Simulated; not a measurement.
Timings for CaB8: PBE, RPA@PBE and more

CaB8 has 9 atoms, and is taken here with a charge of −1 and with spin multiplicity 2. A run at the RPA@PBE/def2-TZVPD level (332 basis functions) took 29 s, on 4 threads of an Arm Neoverse V2, building on an earlier run.

Neighbour distances: Ca–B 2.60 to 2.93 Å, B–B 1.55 to 1.81 Å. Single points, run with an electronic-structure code. Settings: unrestricted; no search from other starts. Each run used 4 threads of an Arm Neoverse V2.

Method     Basis                       Energy (hartree)  Correlation energy (hartree)  Wall time  Notes
LDA        def2-TZVPD (332 functions)  −872.38041        –                             6.5 s      started from an earlier run
PBE-D4     def2-TZVPD (332 functions)  −875.87296        –                             16 s       started from an earlier run; also forces
B97M-V     def2-TZVPD (332 functions)  −876.33486        –                             2.5 min    started from an earlier run
r²SCAN-D4  def2-TZVPD (332 functions)  −876.23255        –                             69 s       started from an earlier run
HF         STO-3G (53 functions)       −864.51750        –                             0.65 s
BHLYP-D4   def2-TZVPD (332 functions)  −876.26659        –                             82 s       started from an earlier run
PBE0-D4    def2-TZVPD (332 functions)  −875.94542        –                             30 s       started from an earlier run
MP2        def2-TZVPD (332 functions)  −875.16343        −1.04484                      30 s       13 frozen orbitals; started from an earlier run
RPA@PBE    def2-TZVPD (332 functions)  −875.67518        −1.62261                      29 s       13 frozen orbitals; started from an earlier run

No ratio to PBE-D4/def2-TZVPD is drawn for the higher levels, since the runs differ in settings. The highest filled level lies above zero in at least one run, where the extra charge is then held only by the finite basis.

The RPA@PBE/def2-TZVPD run was launched with:
    dft run in.yaml --threads 4 --pin off --events-out ev --progress --plain --max-ram 4787MiB

Each time is the wall time of a single run on a shared host, where other jobs can slow it. The times of the program are those of a development build of December 2026. The results hold for the settings shown, and need not be converged.
